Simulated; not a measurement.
What PBE and HSE06 cost for KAlSe2

The system is a crystal of composition KAlSe2. A run at the HSE06 level (4 atoms, 4×4×4 k mesh) needed 38 s, on 2 threads of an Arm Neoverse V2. Every run below took under a minute.

Cell: 4 atoms, space group P4/mmm, edges of 4.140, 4.140 and 5.785 Å, angles of 90°, 24.79 Å³ per atom. Single points with forces and stress, run with an electronic-structure code. Settings: no spin polarisation.

Method  Basis        k mesh  Gap (eV)  Pressure (GPa)  Wall time  Hardware                    Notes
PBE     PAW, 420 eV  4×4×4   none      0.9             0.93 s     4 threads, Arm Neoverse V1
r²SCAN  PAW, 500 eV  6×6×4   none      0.0             8.6 s      2 threads, Arm Neoverse V2  also bands on a path
HSE06   PAW, 420 eV  4×4×4   none      −0.6            38 s       2 threads, Arm Neoverse V2  also fields on a grid

No ratio to PBE is drawn for r²SCAN or HSE06, since the runs differ in hardware and settings.

Starting cell: 4 atoms, space group P4/mmm, edges of 4.174, 4.174 and 5.830 Å, angles of 90°, 25.39 Å³ per atom. Relaxation of cell and atoms, computed with an electronic-structure code. Settings: plane waves to 500 eV with PAW; a 6×6×4 k mesh; no spin polarisation. r²SCAN took 23 s on 2 threads of an Arm Neoverse V2. Result: relaxed volume 24.79 Å³/atom, no gap.

The HSE06 run was launched with:
    dft run input.yaml --threads 2 --pin off --max-ram 2211MiB --backend cpu --events-out ev --progress --plain --runs-dir out

Times are wall-clock times, each measured once on a host shared with other jobs, which makes it rough. The program was a development build of December 2026, and later builds may differ in speed. The results hold for the settings shown, and need not be converged.
